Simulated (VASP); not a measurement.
# How long does r²SCAN take for S?

The system is a crystal of composition S. A relaxation of cell and atoms at the r²SCAN level (1 atom, 20×20×20 k mesh) needed 2.1 min in VASP, with 1 MPI rank on an AMD EPYC (Zen 5). Every run below took under five minutes.

Starting cell: 1 atom, space group Im-3m, edges of 2.884 Å, angles of 70.5°, 109.5° and 70.5°, 18.46 Å³ per atom. Relaxations of cell and atoms, computed with VASP 6.6.1. Settings: no spin polarisation.
- PBE-D4 (plane waves to 600 eV with PAW (S); 18×18×18 mesh): 27 s with 1 MPI rank on an AMD EPYC 9R45 (Zen 5); relaxed volume 15.05 Å³/atom, no gap
- PBEsol (plane waves to 600 eV with PAW (S); 7×7×7 mesh): 4.8 s with 1 MPI rank on an Intel Xeon 6975P-C (Granite Rapids); relaxed volume 14.46 Å³/atom, no gap
- r²SCAN (plane waves to 550 eV with PAW (S); 20×20×20 mesh): 2.1 min with 1 MPI rank on an AMD EPYC (Zen 5); relaxed volume 15.80 Å³/atom, no gap

No ratio to PBE-D4 is drawn for r²SCAN, since the runs differ in hardware and settings. The time of r²SCAN includes a first relaxation with PBE, which took 19 s. A busy host probably lengthened the run of PBE-D4.

Each step of the r²SCAN run was launched with `mpirun -np 1 vasp_std > vasp.out`.

Times are wall-clock times, each measured once on a shared host, where other jobs can slow it. The results hold for the settings shown, and need not be converged.
